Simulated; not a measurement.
CH2AlISi: results and run times by method

CH2AlISi (SMILES [I][AlH-]1[CH]=[Si+]1) has 6 atoms, and is taken here as neutral and with spin multiplicity 3, which need not be its ground state. A run at the r²SCAN-D4/def2-SVP level (86 basis functions) finished in 8.7 s, on 1 thread of an Arm Neoverse V1.

Neighbour distances include: Al–I 2.54 Å, Al–Si 2.48 Å, Si–C 1.87 Å, Al–C 2.01 Å. Single points, run with an electronic-structure code. Settings: unrestricted. Each one ran with 1 thread of an Arm Neoverse V1.

Method     Basis                    Energy (hartree)  Wall time  Notes
r²SCAN-D4  def2-SVP (86 functions)  −868.69289        8.7 s      no search from other starts; core potential
HF         STO-3G (52 functions)    −7413.79562       2.9 s

No ratio is drawn from the two times, since the runs differ in settings.

The r²SCAN-D4/def2-SVP run was launched with:
    dft run input.yaml --threads 1 --pin off --max-ram 2610MiB --events-out events.jsonl --progress --plain --runs-dir runs

Times are wall-clock times, each measured once on a host shared with other jobs, which makes it rough. The times of the program are those of a development build of December 2026. Unless noted, its times include a search for a lower state from other starts. The results hold for the settings shown, and need not be converged.
